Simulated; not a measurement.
# CFNSi: results and run times by method

CFNSi has 4 atoms, and is taken here as neutral and with spin multiplicity 1. A run at the CCSD(T)/def2-SVP level (60 basis functions) took 1.2 s, on 1 thread of an Arm Neoverse V2. Every run below took under ten seconds.

Neighbour distances: Si–F 1.63 Å, Si–C 1.92 Å, C–N 1.16 Å. Single points, computed with an electronic-structure code. Settings: def2-SVP (60 functions). Hardware for each run: 1 thread of an Arm Neoverse V2.

| Method | Energy (hartree) | Correlation energy (hartree) | Wall time | Notes |
| --- | --- | --- | --- | --- |
| BLYP | −481.92711 | – | 0.66 s |  |
| PBE | −481.59668 | – | 0.68 s |  |
| r²SCAN | −481.81749 | – | 1.8 s |  |
| HF | −480.44742 | – | 0.28 s |  |
| B3LYP | −481.96366 | – | 0.97 s |  |
| CAM-B3LYP | −481.88261 | – | 1.0 s |  |
| PBE0-D4 | −481.61727 | – | 0.93 s |  |
| B2PLYP | −481.66590 | – | 1.6 s | 8 frozen orbitals |
| MP2 | −480.98361 | −0.53619 | 0.42 s | 8 frozen orbitals |
| RPA@PBE | −481.22563 | −0.81596 | 1.2 s | 8 frozen orbitals |
| CCSD(T) | −481.01905 | −0.57163 | 1.2 s | 8 frozen orbitals |

On like hardware and at like settings, CAM-B3LYP took about 0.57 times as long as r²SCAN, B2PLYP about 0.87 times and RPA@PBE about 0.67 times. A ratio under one can come from fewer iterations or a quieter host. No ratio to r²SCAN is drawn for the other higher levels, because of different settings or a very short run. MP2 gives 94 % of the correlation energy of CCSD(T).

The CCSD(T) run was launched with `dft run in.yaml --threads 1 --pin off --max-ram 3480MiB --events-out events.jsonl --progress --plain --runs-dir runs`.

Each time is the wall time of a single run on a host shared with other jobs, which makes it rough. The program was a development build of December 2026, and later builds may differ in speed. Unless noted, its times include a search for a lower state from other starts. The results hold for the settings shown, and need not be converged.
